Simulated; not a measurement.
# K16: results and run times by method

K16 has 16 atoms, and is taken here with a charge of −1 and with spin multiplicity 2. A run at the RPA@PBE/def2-SVP level (384 basis functions) needed 22 s, on one NVIDIA H100 GPU and 2 threads of an AMD EPYC 7R13 (Zen 3), building on an earlier run. Every run below took under five minutes.

Neighbour distances: K–K 4.44 to 4.94 Å. Single points, computed with an electronic-structure code. Settings: unrestricted; no search from other starts.

| Method | Basis | Energy (hartree) | Correlation energy (hartree) | Wall time | Hardware | Notes |
| --- | --- | --- | --- | --- | --- | --- |
| PBE | def2-SVP (384 functions) | −9594.21433 | – | 27 s | 1 × NVIDIA H100 + 2 threads, AMD EPYC 7R13 (Zen 3) | started from an earlier run |
| r²SCAN | def2-TZVP (528 functions) | −9598.29908 | – | 42 s | 1 × NVIDIA H100 + 2 threads, AMD EPYC 7R13 (Zen 3) | density fitting; started from an earlier run |
| HF | STO-3G (208 functions) | −9489.32711 | – | 74 s | 2 threads, AMD EPYC 7R13 (Zen 3) |  |
| HSE06 | def2-mTZVP (288 functions) | −9596.05646 | – | 29 s | 1 × NVIDIA H100 + 2 threads, AMD EPYC 7R13 (Zen 3) | also forces |
| PBE0 | def2-SVP (384 functions) | −9594.97346 | – | 23 s | 1 × NVIDIA H100 + 2 threads, AMD EPYC 7R13 (Zen 3) | started from an earlier run |
| MP2 | def2-SVP (384 functions) | −9586.26183 | −0.93323 | 24 s | 1 × NVIDIA H100 + 2 threads, AMD EPYC 7R13 (Zen 3) | 80 frozen orbitals; started from an earlier run |
| RPA@PBE | def2-SVP (384 functions) | −9586.98984 | −1.72969 | 22 s | 1 × NVIDIA H100 + 2 threads, AMD EPYC 7R13 (Zen 3) | 80 frozen orbitals; started from an earlier run |

No ratio to PBE/def2-SVP is drawn for the higher levels, because of different settings or a start from an earlier run. The highest filled level lies above zero in at least one run, where the extra charge is then held only by the finite basis. ⟨S²⟩ of the unrestricted determinant reaches 5.79, against 0.75 for a pure spin state.

The RPA@PBE/def2-SVP run was launched with `dft run in.yaml --threads 2 --pin off --events-out ev --progress --plain --max-ram 32768MiB --backend cuda --devices 0, --max-vram 18GiB`.

Times are wall-clock times, each measured once on a shared host, where other jobs can slow it. Other jobs may have used the GPU too. The program was a development build of December 2026, and later builds may differ in speed. Results belong to these settings; their convergence is not shown here.
